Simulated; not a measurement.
# Timings for W2Co2: PBE, PBE0 and more

W2Co2 has 4 atoms, and is taken here with a charge of +1 and with spin multiplicity 2. A run at the PBE0-D4/def2-TZVP level (170 basis functions) needed 52 s, on 4 threads of an Arm Neoverse V1. Every run below took under a minute.

Neighbour distances: W–W 2.22 Å, W–Co 2.15 to 3.06 Å, Co–Co 2.12 Å. Single points, computed with an electronic-structure code. Settings: def2-TZVP (170 functions); unrestricted; no search from other starts; core potential. Hardware for each run: 4 threads of an Arm Neoverse V1.

| Method | Energy (hartree) | Wall time | Notes |
| --- | --- | --- | --- |
| PBE-D4 | −2899.06683 | 21 s | started from an earlier run |
| r²SCAN-D4 | −2899.40810 | 49 s | started from an earlier run |
| PBE0-D4 | −2898.82491 | 52 s |  |

No ratio to PBE-D4 is drawn for r²SCAN-D4 or PBE0-D4, because of different settings or a start from an earlier run. ⟨S²⟩ of the unrestricted determinant reaches 3.61, against 0.75 for a pure spin state.

The PBE0-D4 run was launched with `dft run in.yaml --threads 4 --pin off --events-out ev --progress --plain --max-ram 4787MiB`.

Times are wall-clock times, each measured once on a shared host, where other jobs can slow it. The program was a development build of December 2026, and later builds may differ in speed. Results belong to these settings; their convergence is not shown here.
